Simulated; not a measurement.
# How long does HSE06 take for CuGa63As64?

The system is a supercell of composition CuGa63As64 with a charge of −2 per cell. A run at the HSE06 level (128 atoms, 1×1×1 shifted k mesh) needed 4.2 min, on one NVIDIA GB200 GPU and 8 threads of an Arm Neoverse V2. Every run below took under five minutes.

Cell: 128 atoms, edges of 16.009 Å, angles of 60°, 22.67 Å³ per atom. Single point with forces, populations and analysis of states, run with an electronic-structure code. Settings: plane waves to 420 eV with PAW; a 1×1×1 shifted k mesh; no spin polarisation; symmetry off. HSE06 took 4.2 min on one NVIDIA GB200 GPU and 8 threads of an Arm Neoverse V2. Result: largest force 0.329 eV/Å.

At one k point in this cell, the results of HSE06 may be off.

Starting cell: 128 atoms, edges of 16.009 Å, angles of 60°, 22.67 Å³ per atom. Its atoms' positions may differ from those above. Relaxation of the atoms, computed with an electronic-structure code. Further output: populations. Settings: plane waves to 420 eV with PAW; a 1×1×1 shifted k mesh; no spin polarisation; symmetry off. PBEsol took 11 s on one NVIDIA GB200 GPU and 8 threads of an Arm Neoverse V2. Result: gap 0.74 eV.

The HSE06 run was launched with `dft run in.yaml --threads 8 --pin off --max-ram 118750MiB --runs-dir r --events-out ev --progress --plain --backend cuda --devices 0, --max-vram 170GiB`.

Each time is the wall time of a single run on a host shared with other jobs, which makes it rough. Other jobs may have used the GPU too. The program was a development build of December 2026, and later builds may differ in speed. Gaps lie between the cell's highest filled and lowest empty level on the k mesh. The results hold for the settings shown, and need not be converged.
